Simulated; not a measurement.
# Timings for Be8Zn8Te8Se8: r²SCAN and HSE06

The system is an interface cell of composition Be8Zn8Te8Se8. A run at the HSE06 level (32 atoms, 4×4×1 k mesh) took 2.0 min, on one NVIDIA H100 GPU and 4 threads of an AMD EPYC 7R13 (Zen 3). Every run below took under five minutes.

Cell: 32 atoms, edges of 3.983, 3.983 and 44.850 Å, angles of 90°. Single points with forces, populations and analysis of states, computed with an electronic-structure code. Settings: a 4×4×1 k mesh; no spin polarisation. Each one ran with one NVIDIA H100 GPU and 4 threads of an AMD EPYC 7R13 (Zen 3).

| Method | Basis | Gap (eV) | Largest force (eV/Å) | Wall time |
| --- | --- | --- | --- | --- |
| r²SCAN | PAW, 500 eV | 1.63 | 0.031 | 18 s |
| HSE06 | PAW, 420 eV | 2.05 | 0.160 | 2.0 min |

No cost ratio is given, since the runs differ in settings.

The HSE06 run was launched with `dft run in.yaml --threads 4 --pin off --max-ram 61750MiB --runs-dir r --events-out ev --progress --plain --backend cuda --devices 0, --max-vram 37GiB`.

Each time is the wall time of a single run on a shared host, where other jobs can slow it. Other jobs may have used the GPU too. The program was a development build of December 2026, and later builds may differ in speed. Gaps lie between the cell's highest filled and lowest empty level on the k mesh. The results hold for the settings shown, and need not be converged.
